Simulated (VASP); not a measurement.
Te: results and run times by method

The system is a crystal of composition Te. A relaxation of cell and atoms at the r²SCAN level (3 atoms, 3×3×6 k mesh) took 6.3 min in VASP, with 1 MPI rank on an Intel Xeon 6975P-C (Granite Rapids).

Starting cell: 3 atoms, space group P6/mmm, edges of 6.028, 6.028 and 3.695 Å, angles of 90°, 90° and 120°, 38.76 Å³ per atom. Relaxations of cell and atoms, computed with VASP 6.6.1. Settings: plane waves to 600 eV with PAW (Te); a 3×3×6 k mesh; no spin polarisation.

Method  Relaxed volume (Å³/atom)  Gap (eV)  Wall time  Hardware
PBEsol  27.26                     none      3.7 min    1 MPI rank, Intel Xeon Platinum 8259CL (Cascade Lake)
r²SCAN  28.86                     none      6.3 min    1 MPI rank, Intel Xeon 6975P-C (Granite Rapids)

No cost ratio is given, since the runs differ in hardware and settings. The cell relaxes to 28.86 Å³ per atom with r²SCAN, against 27.26 with PBEsol. The time of r²SCAN includes a first step with PBE, which took 11 s.

Each step of the r²SCAN run was launched with:
    mpirun -np 1 vasp_std > vasp.out

Each time is the wall time of a single run on a host shared with other jobs, which makes it rough. The results hold for the settings shown, and need not be converged.
